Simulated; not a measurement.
HfAl2Pb4: results and run times by method

The system is a crystal of composition HfAl2Pb4. A run at the r²SCAN level (7 atoms, 8×8×4 k mesh) finished in 1.8 min, on 1 thread of an Arm Neoverse V1.

Cell: 7 atoms, space group Cmmm, edges of 4.712, 4.712 and 8.943 Å, angles of 90°, 90° and 91.2°, 28.36 Å³ per atom. Single points with forces and stress, run with an electronic-structure code. Settings: no spin polarisation. Hardware for each run: 1 thread of an Arm Neoverse V1.

Method  Basis        k mesh  Gap (eV)  Pressure (GPa)  Largest force (eV/Å)  Wall time
PBE     PAW, 420 eV  6×6×4   none      0.0             0.012                 30 s
r²SCAN  PAW, 500 eV  8×8×4   none      −1.4            0.086                 1.8 min

No cost ratio is given, since the runs differ in settings.

The r²SCAN run was launched with:
    dft run input.yaml --threads 1 --pin off --max-ram 2560MiB --backend cpu --events-out ev --progress --plain --runs-dir out

Times are wall-clock times, each measured once on a host shared with other jobs, which makes it rough. The program was a development build of December 2026, and later builds may differ in speed. The results hold for the settings shown, and need not be converged.
